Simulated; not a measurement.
# C8H18S at 11 levels of theory: results, times and hardware

C8H18S (SMILES CC(C)(C)SC(C)(C)C) has 27 atoms, and is taken here as neutral and with spin multiplicity 1. A run at the CCSD(T)/def2-SVP level (220 basis functions) needed 9.5 s, on one NVIDIA H100 GPU and 4 threads of an AMD EPYC 7R13 (Zen 3). Every run below took under a minute.

Neighbour distances: C–S 1.84 Å, C–C 1.52 to 1.53 Å, C–H 1.09 to 1.10 Å. Single points, computed with an electronic-structure code. Each one ran with one NVIDIA H100 GPU and 4 threads of an AMD EPYC 7R13 (Zen 3).

| Method | Basis | Energy (hartree) | Correlation energy (hartree) | HOMO–LUMO gap (eV) | Dipole (D) | Wall time | Notes |
| --- | --- | --- | --- | --- | --- | --- | --- |
| BLYP-D4 | def2-TZVPP (542 functions) | −713.86462 | – | 5.00 | – | 7.0 s |  |
| revPBE-D4 | def2-TZVPP (542 functions) | −713.91925 | – | 5.19 | – | 7.5 s |  |
| B97M-V | def2-TZVPP (542 functions) | −713.93757 | – | 5.56 | – | 8.5 s |  |
| r²SCAN-D4 | def2-TZVPP (542 functions) | −713.80106 | – | 5.89 | 1.47 | 9.5 s | also forces |
| HSE06-D4 | def2-TZVPP (542 functions) | −713.48097 | – | 6.34 | – | 7.5 s |  |
| LC-ωPBE | def2-TZVPP (542 functions) | −713.71718 | – | 11.90 | – | 6.0 s |  |
| PBE0-D4 | def2-TZVPP (542 functions) | −713.51065 | – | 7.11 | – | 8.0 s |  |
| PBE-QIDH | def2-TZVPP (542 functions) | −713.37030 | – | – | – | 10 s | 13 frozen orbitals |
| MP2 | def2-TZVPP (542 functions) | −712.68629 | −1.60832 | – | – | 8.0 s | 13 frozen orbitals |
| RPA@PBE | def2-TZVPP (542 functions) | −713.68405 | −2.69699 | – | – | 15 s | 13 frozen orbitals |
| CCSD(T) | def2-SVP (220 functions) | −712.07052 | −1.46907 | – | – | 9.5 s | 13 frozen orbitals |

No ratio to BLYP-D4/def2-TZVPP is drawn for the higher levels, because of different settings or a GPU on a shared host.

The CCSD(T)/def2-SVP run was launched with `dft run in.yaml --threads 4 --pin off --events-out ev --progress --plain --max-ram 66560MiB --backend cuda --devices 0, --max-vram 37GiB`.

Each time is the wall time of a single run on a shared host, where other jobs can slow it. Other jobs may have used the GPU too. The times of the program are those of a development build of December 2026. Unless noted, its times include a search for a lower state from other starts. Results belong to these settings; their convergence is not shown here.
